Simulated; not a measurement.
ScCl at 3 levels of theory: results, times and hardware

The system is a crystal of composition ScCl. A relaxation of cell and atoms at the r²SCAN level (4 atoms, 10×10×10 k mesh) took 1.7 min, on 1 thread of an Intel Xeon 6975P-C (Granite Rapids). Every run below took under ten minutes.

Starting cell: 4 atoms, space group R-3m, edges of 9.126 Å, angles of 21.9°, 23.25 Å³ per atom. Relaxations of cell and atoms, computed with an electronic-structure code. Settings: no spin polarisation.

Method      Basis        k mesh    Relaxed volume (Å³/atom)  Gap (eV)  Wall time  Hardware                                       Notes
PBE-D3(BJ)  PAW, 420 eV  18×18×18  22.88                     none      7.0 min    1 thread, Intel Xeon at 2.7 GHz
PBEsol      PAW, 420 eV  12×12×12  23.57                     none      2.1 min    2 threads, Arm Neoverse V1                     also fields on a grid
r²SCAN      PAW, 500 eV  10×10×10  24.18                     none      1.7 min    1 thread, Intel Xeon 6975P-C (Granite Rapids)  also fields on a grid

No ratio to PBE-D3(BJ) is drawn for r²SCAN, since the runs differ in hardware and settings.

The r²SCAN run was launched with:
    dft run input.yaml --threads 1 --pin off --max-ram 3072MiB --backend cpu --events-out ev --progress --plain --runs-dir out

Times are wall-clock times, each measured once on a shared host, where other jobs can slow it. The times of the program are those of a development build of December 2026. The results hold for the settings shown, and need not be converged.
